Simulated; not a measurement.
# What PBE and PBE0 cost for C7H5F3O2OsP

C7H5F3O2OsP has 19 atoms, and is taken here as neutral and with spin multiplicity 2. A run at the PBE0-D4/def2-SVP level (243 basis functions) finished in 48 s, on 6 threads of an Intel Xeon at 2.5 GHz. Every run below took under five minutes.

Neighbour distances include: Os–P 2.26 Å, Os–C 1.92 to 2.30 Å, P–F 1.58 to 1.59 Å, C–O 1.15 Å. Single points, run with an electronic-structure code. Settings: def2-SVP (243 functions); unrestricted; no search from other starts; core potential. Each one ran with 6 threads of an Intel Xeon at 2.5 GHz.

| Method | Energy (hartree) | Wall time | Notes |
| --- | --- | --- | --- |
| PBE-D4 | −1150.42355 | 38 s | started from an earlier run |
| r²SCAN-D4 | −1150.93808 | 87 s | started from an earlier run |
| PBE0-D4 | −1150.38104 | 48 s |  |

No ratio to PBE-D4 is drawn for r²SCAN-D4 or PBE0-D4, because of different settings or a start from an earlier run.

The PBE0-D4 run was launched with `dft run in.yaml --threads 6 --pin off --events-out ev --progress --plain --max-ram 7833MiB`.

Times are wall-clock times, each measured once on a host shared with other jobs, which makes it rough. The times of the program are those of a development build of December 2026. The results hold for the settings shown, and need not be converged.
